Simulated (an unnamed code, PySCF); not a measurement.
The cost of calculations on C6H6O2

C6H6O2 has 14 atoms, and is taken here with a charge of −1 and with spin multiplicity 2. A run at the PBE-QIDH/pcseg-2 level (324 basis functions) finished in 29 s in the unnamed code, on one NVIDIA H100 GPU and 2 threads of an AMD EPYC 7R13 (Zen 3).

Neighbour distances: C–O 1.35 to 1.37 Å, C–C 1.38 to 1.40 Å, O–H 0.96 Å, C–H 1.08 to 1.09 Å. Single points, run with the unnamed code. Settings: unrestricted. Hardware for each run: one NVIDIA H100 GPU and 2 threads of an AMD EPYC 7R13 (Zen 3).

Method    Basis                       Energy (hartree)  Wall time  Notes
ωB97      def2-TZVPD (356 functions)  −382.72770        22 s       also forces
PBE-QIDH  pcseg-2 (324 functions)     −382.27367        29 s       8 frozen orbitals

No cost ratio is given, since the runs differ in settings.

Another geometry was used too. Neighbour distances: C–O 1.35 Å, C–C 1.39 to 1.41 Å, O–H 0.96 Å, C–H 1.09 Å. Single points, computed with PySCF 2.14.0 (with in-house routines). Settings: unrestricted; density fitting. Each run used 1 thread of an Intel Xeon 6975P-C (Granite Rapids).

Method  Basis                         Energy (hartree)
BP86    ma-def2-TZVP (316 functions)  −382.82600
M06     ma-def2-SVP (174 functions)   −382.12678

The highest filled level lies above zero in at least one run, where the extra charge is then held only by the finite basis.

The PBE-QIDH/pcseg-2 run was launched with:
    dft run in.yaml --threads 2 --pin off --events-out ev --progress --plain --max-ram 22528MiB --backend cuda --devices 0, --max-vram 18GiB

Each time is the wall time of a single run on a host shared with other jobs, which makes it rough. Other jobs may have used the GPU too. The times of the unnamed code are those of a development build of December 2026. Unless noted, its times include a search for a lower state from other starts. The results hold for the settings shown, and need not be converged.
